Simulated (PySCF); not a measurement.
# What PBE and B3LYP cost for C2H8AsB

C2H8AsB (SMILES B[AsH]CC) has 12 atoms, and is taken here as neutral and with spin multiplicity 1. An NMR calculation at the B3LYP/pcSseg-2 level (283 basis functions) needed 63 s in PySCF, on 1 thread of an Arm Neoverse N1. Every run below took under five minutes.

Neighbour distances include: C–As 1.97 Å, B–As 1.96 Å, C–C 1.52 Å, As–H 1.52 Å. NMR calculations, computed with PySCF 2.14.0 (with in-house routines). Settings: pcSseg-2 (283 functions); density fitting.

| Method | Mean C shielding (ppm) | Mean H shielding (ppm) | HOMO–LUMO gap (eV) | Wall time | Hardware |
| --- | --- | --- | --- | --- | --- |
| B97-D | 159.0 | 27.60 | 3.28 | 78 s | 1 thread, Arm Neoverse N1 |
| PBE | 160.0 | 27.24 | 3.16 | 78 s | 1 thread, Arm Neoverse N1 |
| B3LYP | 160.8 | 27.59 | 4.65 | 63 s | 1 thread, Arm Neoverse N1 |
| PBE0 | 167.0 | 27.40 | 5.03 | 37 s | 1 thread, Arm Neoverse V2 |

On like hardware and at like settings, B3LYP took about 0.81 times as long as PBE. A ratio under one can come from fewer iterations or a quieter host. No ratio to PBE is drawn for PBE0, since the runs differ in hardware.

Each time is the wall time of a single run on a host shared with other jobs, which makes it rough. The results hold for the settings shown, and need not be converged.
